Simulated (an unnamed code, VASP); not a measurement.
# CsAu at 6 levels of theory: results, times and hardware

The system is a crystal of composition CsAu. A run at the HSE06 level (2 atoms, 4×4×4 k mesh) needed 32 s in the unnamed code, on 2 threads of an Arm Neoverse V2.

Cell: 2 atoms, space group Pm-3m, edges of 4.277 Å, angles of 90°, 39.11 Å³ per atom. Single points with forces and stress, computed with the unnamed code. Settings: no spin polarisation.

| Method | Basis | k mesh | Gap (eV) | Pressure (GPa) | Wall time | Hardware | Notes |
| --- | --- | --- | --- | --- | --- | --- | --- |
| PBE | PAW, 420 eV | 4×4×4 | 0.99 | 0.9 | 0.48 s | 4 threads, Arm Neoverse V1 |  |
| r²SCAN | PAW, 500 eV | 6×6×6 | 1.32 | 0.0 | 2.4 s | 2 threads, Arm Neoverse V2 | also bands on a path |
| HF | PAW, 420 eV | 4×4×4 | 4.56 | 5.0 | 37 s | 2 threads, Arm Neoverse V2 | also bands on a path and fields on a grid |
| HSE06 | PAW, 420 eV | 4×4×4 | 1.18 | 0.9 | 32 s | 2 threads, Arm Neoverse V2 | also bands on a path |
| PBE0 | PAW, 420 eV | 4×4×4 | 1.78 | 0.9 | 31 s | 2 threads, Arm Neoverse V2 | also bands on a path and fields on a grid |

At the same numerical settings on the same kind of machine, PBE0 took about 0.84 times as long as HF. A ratio under one can come from fewer iterations or a quieter host. No ratio to HF is drawn for HSE06, since the runs differ in settings. From PBE to HSE06 the gap goes from 0.99 to 1.18 eV.

Starting cell: 2 atoms, space group Pm-3m, edges of 4.367 Å, angles of 90°, 41.63 Å³ per atom. Relaxations of cell and atoms, computed with VASP 6.6.1. Settings: a 6×6×6 k mesh; no spin polarisation. Each run used 1 MPI rank on an Intel Xeon Platinum 8375C (Ice Lake).

| Method | Basis | Relaxed volume (Å³/atom) | Gap (eV) |
| --- | --- | --- | --- |
| PBEsol | PAW (Au, Cs_sv), 500 eV | 36.25 | 0.77 |
| r²SCAN | PAW (Au, Cs_sv), 550 eV | 39.25 | 1.31 |

Starting cell: 2 atoms, space group Pm-3m, edges of 4.277 Å, angles of 90°, 39.11 Å³ per atom. Relaxation of cell and atoms, run with VASP 6.6.1. Settings: plane waves to 500 eV with PAW (Au, Cs_sv); a 4×4×4 k mesh; no spin polarisation. HSE06 result: relaxed volume 42.28 Å³/atom, gap 1.28 eV.

The HSE06 (unnamed code) run was launched with `dft run input.yaml --threads 2 --pin off --max-ram 2211MiB --backend cpu --events-out ev --progress --plain --runs-dir out`.

Each time is the wall time of a single run on a host shared with other jobs, which makes it rough. The unnamed code was a development build of December 2026, and later builds may differ in speed. Gaps are read on the k mesh, which can miss the band edges. The results hold for the settings shown, and need not be converged.
